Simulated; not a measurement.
# Timings for As3S3: PBE, PBE0 and more

As3S3 has 6 atoms, and is taken here with a charge of −1 and with spin multiplicity 1. A run at the PBE0-D4/def2-TZVPD level (300 basis functions) took 19 s, on 4 threads of an Arm Neoverse V1.

Neighbour distances: As–As 2.46 Å, As–S 2.22 to 2.26 Å. Single points, run with an electronic-structure code. Settings: def2-TZVPD (300 functions); no search from other starts. Each run used 4 threads of an Arm Neoverse V1.
- PBE-D4 (started from an earlier run): 9.0 s; energy −7900.98615 hartree, HOMO–LUMO gap 1.56 eV
- B97M-V (started from an earlier run): 29 s; energy −7900.90858 hartree, HOMO–LUMO gap 1.80 eV
- PBE0-D4: 19 s; energy −7901.25014 hartree, HOMO–LUMO gap 2.98 eV

No ratio to PBE-D4 is drawn for B97M-V or PBE0-D4, because of different settings or a start from an earlier run. The highest filled level lies above zero in at least one run, where the extra charge is then held only by the finite basis.

The PBE0-D4 run was launched with `dft run in.yaml --threads 4 --pin off --events-out ev --progress --plain --max-ram 4787MiB`.

Times are wall-clock times, each measured once on a host shared with other jobs, which makes it rough. The program was a development build of December 2026, and later builds may differ in speed. The results hold for the settings shown, and need not be converged.
